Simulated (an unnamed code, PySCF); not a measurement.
# C5H9F3: results and run times by method

C5H9F3 (SMILES CC(C)(C)C(F)(F)F) has 17 atoms, and is taken here as neutral and with spin multiplicity 1. A run at the CCSD(T)/def2-SVP level (157 basis functions) took 71 s in the unnamed code, on 4 threads of an Arm Neoverse V1.

Neighbour distances: C–F 1.36 Å, C–C 1.54 Å, C–H 1.11 Å. Single points, run with the unnamed code. Each run used 4 threads of an Arm Neoverse V1.

| Method | Basis | Energy (hartree) | Correlation energy (hartree) | Wall time | Notes |
| --- | --- | --- | --- | --- | --- |
| MP2 | def2-TZVPP (374 functions) | −494.73690 | −1.61156 | 13 s | 8 frozen orbitals |
| CCSD(T) | def2-SVP (157 functions) | −493.90440 | −1.36256 | 71 s | 8 frozen orbitals |

No cost ratio is given, since the runs differ in settings.

Another geometry was used too. Neighbour distances: C–F 1.34 Å, C–C 1.53 Å, C–H 1.09 Å. NMR calculation, run with PySCF 2.14.0 (with in-house routines). Settings: pcSseg-1 (181 functions); density fitting; PBE0. Result: mean C shielding 136.2 ppm, mean H shielding 30.51 ppm, HOMO–LUMO gap 11.19 eV.

Neighbour distances: C–F 1.34 Å, C–C 1.53 Å, C–H 1.09 Å. Single point, run with the unnamed code. Settings: def2-SVP (157 functions); no search from other starts. r²SCAN-D4 took 2.4 s on 4 threads of an Arm Neoverse V1. Result: energy −494.89418 hartree.

The CCSD(T)/def2-SVP run was launched with `dft run input.yaml --threads 4 --pin off --max-ram 7830MiB --events-out events.jsonl --progress --plain --runs-dir runs`.

Times are wall-clock times, each measured once on a shared host, where other jobs can slow it. The unnamed code was a development build of December 2026, and later builds may differ in speed. Unless noted, its times include a search for a lower state from other starts. Results belong to these settings; their convergence is not shown here.
